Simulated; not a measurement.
The cost of calculations on CH6ClGaSn

CH6ClGaSn (SMILES [CH3][SnH+][GaH2-][Cl]) has 10 atoms, and is taken here as neutral and with spin multiplicity 1. A run at the r²SCAN-D4/def2-SVP level (120 basis functions) needed 1.6 s, on 2 threads of an Intel Xeon 6975P-C (Granite Rapids).

Neighbour distances include: Ga–Sn 3.05 Å, Sn–C 2.22 Å, Ga–Cl 2.07 Å, Sn–H 1.81 Å. Single points, computed with an electronic-structure code. Each one ran with 2 threads of an Intel Xeon 6975P-C (Granite Rapids).

Method     Basis                     Energy (hartree)  HOMO–LUMO gap (eV)  Wall time  Notes
r²SCAN-D4  def2-SVP (120 functions)  −2640.66778       2.32                1.6 s      no search from other starts; core potential
HF         STO-3G (65 functions)     −8359.68726       –                   0.79 s

No cost ratio is given, since the runs differ in settings.

The r²SCAN-D4/def2-SVP run was launched with:
    dft run input.yaml --threads 2 --pin off --max-ram 4350MiB --events-out events.jsonl --progress --plain --runs-dir runs

Each time is the wall time of a single run on a shared host, where other jobs can slow it. The times of the program are those of a development build of December 2026. Unless noted, its times include a search for a lower state from other starts. Results belong to these settings; their convergence is not shown here.
